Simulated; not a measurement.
# C2H7AlO: results and run times by method

C2H7AlO has 11 atoms, and is taken here as neutral and with spin multiplicity 1. A run at the CCSD(T)/def2-TZVPP level (233 basis functions) finished in 74 s, on 4 threads of an AMD EPYC. Every run below took under five minutes.

Neighbour distances include: Al–O 1.63 Å, Al–C 2.16 Å, C–C 1.53 Å, Al–H 1.57 to 1.69 Å. The geometry comes from a search for a transition state. Single points, computed with an electronic-structure code. Each run used 4 threads of an AMD EPYC.

| Method | Basis | Energy (hartree) | Correlation energy (hartree) | HOMO–LUMO gap (eV) | Wall time | Notes |
| --- | --- | --- | --- | --- | --- | --- |
| BLYP-D4 | def2-TZVPP (233 functions) | −398.06420 | – | – | 2.2 s |  |
| PBE-D4 | def2-TZVPP (233 functions) | −397.78118 | – | – | 2.3 s |  |
| B97M-V | def2-TZVPP (233 functions) | −398.02275 | – | – | 7.5 s |  |
| r²SCAN-D4 | def2-TZVPP (233 functions) | −397.99181 | – | – | 4.1 s |  |
| HF | STO-3G (31 functions) | −391.56329 | – | – | 0.20 s |  |
| B3LYP-D4 | def2-TZVPP (233 functions) | −398.14449 | – | – | 3.2 s |  |
| PBE0-D4 | def2-TZVPP (233 functions) | −397.80936 | – | 5.79 | 3.4 s |  |
| ωB97M-V | def2-TZVPP (233 functions) | −398.00594 | – | – | 7.5 s |  |
| B2PLYP | def2-TZVPP (233 functions) | −397.85863 | – | – | 6.5 s | 8 frozen orbitals |
| MP2 | def2-QZVPP (451 functions) | −397.36261 | −0.76305 | – | 25 s | 8 frozen orbitals |
| RPA@PBE | def2-TZVPP (233 functions) | −397.70921 | −1.17673 | – | 6.5 s | 8 frozen orbitals |
| CCSD(T) | def2-TZVPP (233 functions) | −397.35703 | −0.77272 | – | 74 s | 8 frozen orbitals |

With matching settings and hardware, B2PLYP/def2-TZVPP took about 2.8 times as long as PBE-D4/def2-TZVPP, RPA@PBE/def2-TZVPP about 2.8 times and CCSD(T)/def2-TZVPP about 32 times. No ratio to PBE-D4/def2-TZVPP is drawn for MP2/def2-QZVPP, since the runs differ in settings.

The CCSD(T)/def2-TZVPP run was launched with `dft run in.yaml --threads 4 --pin off --events-out ev --progress --plain --max-ram 9574MiB`.

Each time is the wall time of a single run on a host shared with other jobs, which makes it rough. The times of the program are those of a development build of December 2026. Unless noted, its times include a search for a lower state from other starts. The results hold for the settings shown, and need not be converged.
